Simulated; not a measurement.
# BSiHOCl2: results and run times by method

BSiHOCl2 (SMILES O=[Si](Cl)BCl) has 6 atoms, and is taken here as neutral and with spin multiplicity 1. A run at the r²SCAN-D4/def2-SVP level (87 basis functions) needed 1.4 s, on 1 thread of an Intel Xeon 6975P-C (Granite Rapids). Every run below took under ten seconds.

Neighbour distances include: Si–Cl 2.02 Å, B–Cl 1.68 Å, Si–O 1.51 Å, B–Si 1.97 Å. Single points, run with an electronic-structure code. Hardware for each run: 1 thread of an Intel Xeon 6975P-C (Granite Rapids).

| Method | Basis | Energy (hartree) | HOMO–LUMO gap (eV) | Wall time | Notes |
| --- | --- | --- | --- | --- | --- |
| r²SCAN-D4 | def2-SVP (87 functions) | −1310.03974 | 2.67 | 1.4 s | no search from other starts |
| HF | STO-3G (38 functions) | −1293.57253 | – | 0.20 s |  |

No cost ratio is given, since the runs differ in settings.

The r²SCAN-D4/def2-SVP run was launched with `dft run input.yaml --threads 1 --pin off --max-ram 2610MiB --events-out events.jsonl --progress --plain --runs-dir runs`.

Each time is the wall time of a single run on a host shared with other jobs, which makes it rough. The program was a development build of December 2026, and later builds may differ in speed. Unless noted, its times include a search for a lower state from other starts. The results hold for the settings shown, and need not be converged.
